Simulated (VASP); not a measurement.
# CoO: results and run times by method

The system is a periodic cell of composition CoO. A run at the r²SCAN level (4 atoms, 3×3×3 k mesh) finished in 3.8 min in VASP, with 1 MPI rank on an Intel Xeon.

Starting cell: 4 atoms, edges of 5.217 Å, angles of 33.6°, 9.66 Å³ per atom. Relaxation of the atoms, computed with VASP 6.6.1. Further output: populations. Settings: plane waves to 520 eV with PAW (Co, O); a 4×4×4 k mesh; spin-polarised. PBE+U (U = 4 eV on Co) took 4.9 min with 1 MPI rank on an Intel Xeon Platinum 8375C (Ice Lake). Result: net moment 5.99 μB.

Another cell: 4 atoms, edges of 5.193 Å, angles of 33.6°, 9.53 Å³ per atom. Single point with forces, stress, populations and fields on a grid, computed with VASP 6.6.1. Settings: plane waves to 660 eV with PAW (Co, O); a 3×3×3 k mesh; spin-polarised. r²SCAN took 3.8 min with 1 MPI rank on an Intel Xeon. Result: gap 1.06 eV, pressure −2.0 GPa, largest force 0.508 eV/Å.

The forces show that the atoms are well away from equilibrium. The time of r²SCAN includes a first step with PBE, which took 70 s.

Each step of the r²SCAN run was launched with `mpirun -np 1 vasp_std > vasp.out`.

Each time is the wall time of a single run on a shared host, where other jobs can slow it. Gaps are read on the k mesh, which can miss the band edges. The 3×3×3 mesh is coarse, and a denser one would cost more. The results hold for the settings shown, and need not be converged.
